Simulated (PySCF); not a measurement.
WPH7: results and run times by method

WPH7 has 9 atoms, and is taken here as neutral and with spin multiplicity 3, which need not be its ground state. A run at the ωB97X level (85 basis functions) needed 6.4 s in PySCF, on 2 threads of an Arm Neoverse V2, building on an earlier run. Every run below took under ten seconds.

Neighbour distances: W–P 2.56 Å, W–H 1.71 to 1.77 Å, P–H 1.42 Å. Single points with forces, computed with PySCF 2.14.0. Settings: W def2-SVP with ECP60, H def2-SVP, P def2-SVP (85 functions); unrestricted; density fitting; started from an earlier run. Hardware for each run: 2 threads of an Arm Neoverse V2.

Method  Energy (hartree)  Dipole (D)  Wall time
revPBE  −412.42994        3.38        5.1 s
TPSS    −412.47400        3.37        9.5 s
r²SCAN  −412.42762        3.51        8.7 s
ωB97X   −412.42035        3.68        6.4 s

No ratio to revPBE is drawn for TPSS, r²SCAN or ωB97X, because of a start from an earlier run.

The ωB97X run was launched with:
    OMP_NUM_THREADS=2 python run.py

Each time is the wall time of a single run on a shared host, where other jobs can slow it. Results belong to these settings; their convergence is not shown here.
